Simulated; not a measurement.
# What PBE and r²SCAN cost for Cs4SI2

The system is a crystal of composition Cs4SI2. A run at the r²SCAN level (7 atoms, 6×6×6 k mesh) needed 3.6 min, on 1 thread of an Arm Neoverse N1. Every run below took under ten minutes.

Cell: 7 atoms, space group C2, edges of 6.664, 6.664 and 11.008 Å, angles of 108.8°, 108.8° and 84.9°, 62.60 Å³ per atom. Single points with forces, stress, bands on a path, DOS, Bader charges, populations and fields on a grid, computed with an electronic-structure code. Settings: plane waves to 420 eV with PAW; a 4×4×4 k mesh; no spin polarisation. Each run used 1 thread of an Intel Xeon Platinum 8259CL (Cascade Lake).
- LDA: 5.7 min; gap 1.21 eV, pressure −1.2 GPa, largest force 0.113 eV/Å
- PBE: 7.1 min; gap 1.41 eV, pressure 0.0 GPa, largest force 0.003 eV/Å

Another cell: 7 atoms, space group I4/mmm, edges of 9.626 Å, angles of 134.5°, 134.5° and 66.3°, 63.81 Å³ per atom. Single point with forces and stress, computed with an electronic-structure code. Settings: plane waves to 500 eV with PAW; a 6×6×6 k mesh; no spin polarisation. r²SCAN took 3.6 min on 1 thread of an Arm Neoverse N1. Result: gap 1.59 eV, pressure −0.1 GPa, largest force 0.025 eV/Å.

The r²SCAN run was launched with `dft run input.yaml --threads 1 --pin off --max-ram 2560MiB --backend cpu --events-out ev --progress --plain --runs-dir out`.

Each time is the wall time of a single run on a host shared with other jobs, which makes it rough. The program was a development build of December 2026, and later builds may differ in speed. Gaps are read on the k mesh, which can miss the band edges. The results hold for the settings shown, and need not be converged.
